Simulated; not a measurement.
# CH4LiMgN at 6 levels of theory: results, times and hardware

CH4LiMgN has 8 atoms, and is taken here as neutral and with spin multiplicity 1. A run at the CCSD(T)/def2-TZVPP level (169 basis functions) took 89 s, on 2 threads of an Arm Neoverse N1.

Neighbour distances include: Mg–C 2.01 Å, Li–Mg 2.79 Å, C–N 1.50 Å, N–H 1.02 to 1.03 Å. Single points, computed with an electronic-structure code. Settings: def2-TZVPP (169 functions). Each run used 2 threads of an Arm Neoverse N1.

| Method | Energy (hartree) | Correlation energy (hartree) | HOMO–LUMO gap (eV) | Wall time | Notes |
| --- | --- | --- | --- | --- | --- |
| PBE-D4 | −302.50401 | – | – | 4.2 s |  |
| r²SCAN-D4 | −302.67584 | – | – | 7.5 s |  |
| B3LYP-D4 | −302.80626 | – | – | 4.2 s |  |
| PBE0-D4 | −302.53204 | – | 2.30 | 4.1 s |  |
| ωB97M-V | −302.69479 | – | – | 15 s |  |
| CCSD(T) | −302.29468 | −0.69445 | – | 89 s | 3 frozen orbitals |

At the same numerical settings on the same kind of machine, r²SCAN-D4 took about 1.8 times as long as PBE-D4, ωB97M-V about 3.5 times and CCSD(T) about 21 times.

The CCSD(T) run was launched with `dft run in.yaml --threads 2 --pin off --events-out ev --progress --plain --max-ram 4352MiB`.

Each time is the wall time of a single run on a host shared with other jobs, which makes it rough. The program was a development build of December 2026, and later builds may differ in speed. Unless noted, its times include a search for a lower state from other starts. Results belong to these settings; their convergence is not shown here.
